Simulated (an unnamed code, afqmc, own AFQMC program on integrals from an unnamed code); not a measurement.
# What PBE and CCSDT(Q) cost for GaAlBH

GaAlBH has 4 atoms, and is taken here as neutral and with spin multiplicity 3, which need not be its ground state. A run at the CCSDT(Q)/cc-pVDZ level (64 basis functions) finished in 3.2 min in the unnamed code, on 1 thread of an Arm Neoverse N1.

Neighbour distances: Ga–Al 2.71 Å, Ga–B 2.24 Å, Ga–H 1.61 Å. Single points, computed with the unnamed code.

| Method | Basis | Energy (hartree) | Correlation energy (hartree) | Wall time | Hardware | Notes |
| --- | --- | --- | --- | --- | --- | --- |
| PBE | cc-pVDZ (64 functions) | −2192.03735 | – | 34 s | 1 thread, Arm Neoverse N1 | unrestricted |
| B97M-V | cc-pVDZ (64 functions) | −2192.08889 | – | 2.3 min | 1 thread, Arm Neoverse N1 | unrestricted |
| r²SCAN | cc-pVDZ (64 functions) | −2192.44375 | – | 86 s | 1 thread, Arm Neoverse N1 | unrestricted |
| HF | cc-pVDZ (64 functions) | −2190.23772 | – | 15 s | 1 thread, Arm Neoverse N1 | unrestricted |
| B3LYP | cc-pVDZ (64 functions) | −2192.57910 | – | 10 s | 1 thread, Arm Neoverse N1 | unrestricted |
| PBE0 | cc-pVDZ (64 functions) | −2192.09787 | – | 12 s | 1 thread, Arm Neoverse N1 | unrestricted |
| ωB97M-V | cc-pVDZ (64 functions) | −2192.36584 | – | 43 s | 1 thread, Arm Neoverse N1 | unrestricted |
| B2PLYP | cc-pVDZ (64 functions) | −2191.93088 | – | 19 s | 1 thread, Arm Neoverse N1 | 20 frozen orbitals; unrestricted |
| MP2 | def2-TZVPP (135 functions) | −2190.43095 | −0.15425 | 63 s | 1 thread, Arm Neoverse V1 | 20 frozen orbitals; unrestricted |
| RPA@PBE | cc-pVDZ (64 functions) | −2190.53483 | −0.36271 | 38 s | 1 thread, Arm Neoverse N1 | 20 frozen orbitals; unrestricted |
| SC-NEVPT2(10,10) | cc-pVDZ (64 functions) | −2190.38670 | – | 2.5 min | 1 thread, Arm Neoverse N1 | frozen core; restricted open-shell |
| CCSD(T) | cc-pVDZ (64 functions) | −2190.43067 | −0.19852 | 74 s | 1 thread, Arm Neoverse N1 | 20 frozen orbitals; restricted open-shell |
| CCSDT(Q) | cc-pVDZ (64 functions) | −2190.43579 | −0.20364 | 3.2 min | 1 thread, Arm Neoverse N1 | 20 frozen orbitals; restricted open-shell |

No ratio to PBE/cc-pVDZ is drawn for the higher levels, because of different hardware or settings or searches for a lower state. ⟨S²⟩ of the unrestricted determinant reaches 2.45, against 2.00 for a pure spin state. CCSDT(Q)/cc-pVDZ lies 5.12 millihartree below CCSD(T)/cc-pVDZ. The T1 diagnostic reaches 0.088, so coupled cluster is less dependable here than usual.

The geometry is the same as above. Single point, computed with afqmc (an in-house AFQMC program). Settings: cc-pVDZ (64 functions); unrestricted; 10 correlated electrons; integrals made beforehand. AFQMC/HF (phaseless, with the HF trial state; statistical error 2.03 millihartree) result: energy −2190.42759 hartree.

The CCSDT(Q)/cc-pVDZ run was launched with `dft run in.yaml --threads 1 --pin off --events-out ev --progress --plain --max-ram 2393MiB`.

Each time is the wall time of a single run on a host shared with other jobs, which makes it rough. The unnamed code was a development build of December 2026, and later builds may differ in speed. Unless noted, its times include a search for a lower state from other starts. Results belong to these settings; their convergence is not shown here.
